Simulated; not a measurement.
# The cost of calculations on MgZn32S32

The system is a supercell of composition MgZn32S32 with a charge of −1 per cell. A run at the HSE06 level (65 atoms, 1×1×1 shifted k mesh) finished in 48 s, on one NVIDIA GB200 GPU and 8 threads of an Arm Neoverse V2. Every run below took under a minute.

Cell: 65 atoms, edges of 10.713 Å, angles of 90°, 18.91 Å³ per atom. Single point with forces, populations and analysis of states, computed with an electronic-structure code. Settings: plane waves to 420 eV with PAW; a 1×1×1 shifted k mesh; spin-polarised; symmetry off. HSE06 took 48 s on one NVIDIA GB200 GPU and 8 threads of an Arm Neoverse V2. Result: largest force 0.282 eV/Å.

At one k point in this cell, the results of HSE06 may be off.

Starting cell: 65 atoms, edges of 10.713 Å, angles of 90°, 18.91 Å³ per atom. Its atoms' positions may differ from those above. Relaxation of the atoms, run with an electronic-structure code. Further output: populations. Settings: plane waves to 420 eV with PAW; a 1×1×1 shifted k mesh; spin-polarised; symmetry off. PBEsol took 6.0 s on one NVIDIA GB200 GPU and 8 threads of an Arm Neoverse V2. Result: gap 0.08 eV, net moment 0.97 μB.

The HSE06 run was launched with `dft run in.yaml --threads 8 --pin off --max-ram 118750MiB --runs-dir r --events-out ev --progress --plain --backend cuda --devices 0, --max-vram 170GiB`.

Each time is the wall time of a single run on a host shared with other jobs, which makes it rough. Other jobs may have used the GPU too. The program was a development build of December 2026, and later builds may differ in speed. With spin, its times can include a search for a lower state. Gaps lie between the cell's highest filled and lowest empty level on the k mesh. The results hold for the settings shown, and need not be converged.
